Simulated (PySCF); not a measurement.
# C4H8ClO at 2 levels of theory: results, times and hardware

C4H8ClO (SMILES CC([O-])CCCl) has 14 atoms, and is taken here with a charge of −1 and with spin multiplicity 1. A run at the ωB97X-D3(BJ)/ma-def2-TZVP level (264 basis functions) needed 12 s in PySCF, on 1 thread of an Intel Xeon 6975P-C (Granite Rapids). Every run below took under a minute.

Neighbour distances: C–Cl 1.83 Å, C–O 1.32 Å, C–C 1.50 to 1.57 Å, C–H 1.10 to 1.15 Å. Single points, computed with PySCF 2.14.0 (with in-house routines). Settings: ma-def2-TZVP (264 functions); density fitting. Each one ran with 1 thread of an Intel Xeon 6975P-C (Granite Rapids).

| Method | Energy (hartree) | HOMO–LUMO gap (eV) | Wall time |
| --- | --- | --- | --- |
| BP86-D3(BJ) | −692.84803 | 2.30 | 24 s |
| ωB97X-D3(BJ) | −692.88982 | 6.98 | 12 s |

With matching settings and hardware, ωB97X-D3(BJ) took about 0.51 times as long as BP86-D3(BJ). A ratio under one can come from fewer iterations or a quieter host. The highest filled level lies above zero in at least one run, where the extra charge is then held only by the finite basis.

Each time is the wall time of a single run on a shared host, where other jobs can slow it. Results belong to these settings; their convergence is not shown here.
